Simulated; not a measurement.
# The cost of calculations on CrZnO4

The system is a crystal of composition CrZnO4. A relaxation of cell and atoms at the r²SCAN level (12 atoms, 6×6×4 k mesh) needed 3.9 min, on 1 thread of an Arm Neoverse V2. Every run below took under five minutes.

Starting cell: 12 atoms, space group Cmcm, edges of 5.055, 5.055 and 6.429 Å, angles of 90°, 90° and 113.4°, 12.57 Å³ per atom. Relaxations of cell and atoms, run with an electronic-structure code. Settings: a 6×6×4 k mesh; no spin polarisation.

| Method | Basis | Relaxed volume (Å³/atom) | Gap (eV) | Wall time | Hardware |
| --- | --- | --- | --- | --- | --- |
| PBE-D3(BJ) | PAW, 420 eV | 12.12 | 1.97 | 4.5 min | 1 thread, Arm Neoverse V1 |
| r²SCAN | PAW, 500 eV | 11.92 | 2.24 | 3.9 min | 1 thread, Arm Neoverse V2 |

No ratio is drawn from the two times, since the runs differ in hardware and settings.

The r²SCAN run was launched with `dft run input.yaml --threads 1 --pin off --max-ram 2560MiB --backend cpu --events-out ev --progress --plain --runs-dir out`.

Each time is the wall time of a single run on a host shared with other jobs, which makes it rough. The times of the program are those of a development build of December 2026. Gaps are read on the k mesh, which can miss the band edges. Results belong to these settings; their convergence is not shown here.
